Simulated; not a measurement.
HSeO2F: results and run times by method

HSeO2F (SMILES O=[Se](O)F) has 5 atoms, and is taken here as neutral and with spin multiplicity 3, which need not be its ground state. A run at the PBE0/def2-TZVPD level (186 basis functions) needed 46 s, on 1 thread of an Arm Neoverse V2.

Neighbour distances: Se–F 1.78 Å, Se–O 1.61 to 1.80 Å, O–H 0.98 Å. Single point, run with an electronic-structure code. Settings: def2-TZVPD (186 functions); unrestricted. PBE0 took 46 s on 1 thread of an Arm Neoverse V2. Result: energy −2651.81975 hartree.

Another geometry was used too. Neighbour distances: Se–F 1.87 Å, Se–O 1.53 to 1.76 Å, O–H 0.96 Å. Single point, computed with an electronic-structure code. Settings: def2-SVP (79 functions); unrestricted; no search from other starts. r²SCAN-D4 took 4.2 s on 1 thread of an Arm Neoverse V2. Result: energy −2651.60869 hartree.

The PBE0/def2-TZVPD run was launched with:
    dft run input.yaml --threads 1 --pin off --max-ram 2610MiB --events-out events.jsonl --progress --plain --runs-dir runs

Each time is the wall time of a single run on a shared host, where other jobs can slow it. The program was a development build of December 2026, and later builds may differ in speed. Unless noted, its times include a search for a lower state from other starts. Results belong to these settings; their convergence is not shown here.
